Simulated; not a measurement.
Timings for AlBSiH5F: HF and r²SCAN

AlBSiH5F has 9 atoms, and is taken here as neutral and with spin multiplicity 1. A run at the r²SCAN-D4/def2-SVP level (89 basis functions) needed 1.4 s, on 1 thread of an Intel Xeon 6975P-C (Granite Rapids).

Neighbour distances include: Al–Si 2.45 Å, Al–F 1.68 Å, Al–B 2.05 Å, Si–H 1.49 to 1.50 Å. Single points, run with an electronic-structure code. Hardware for each run: 1 thread of an Intel Xeon 6975P-C (Granite Rapids).

Method     Basis                    Energy (hartree)  HOMO–LUMO gap (eV)  Wall time  Notes
r²SCAN-D4  def2-SVP (89 functions)  −659.18904        1.05                1.4 s      no search from other starts
HF         STO-3G (33 functions)    −649.84333        –                   0.14 s

No ratio is drawn from the two times, since the runs differ in settings.

The r²SCAN-D4/def2-SVP run was launched with:
    dft run input.yaml --threads 1 --pin off --max-ram 2610MiB --events-out events.jsonl --progress --plain --runs-dir runs

Times are wall-clock times, each measured once on a shared host, where other jobs can slow it. The program was a development build of December 2026, and later builds may differ in speed. Unless noted, its times include a search for a lower state from other starts. Results belong to these settings; their convergence is not shown here.
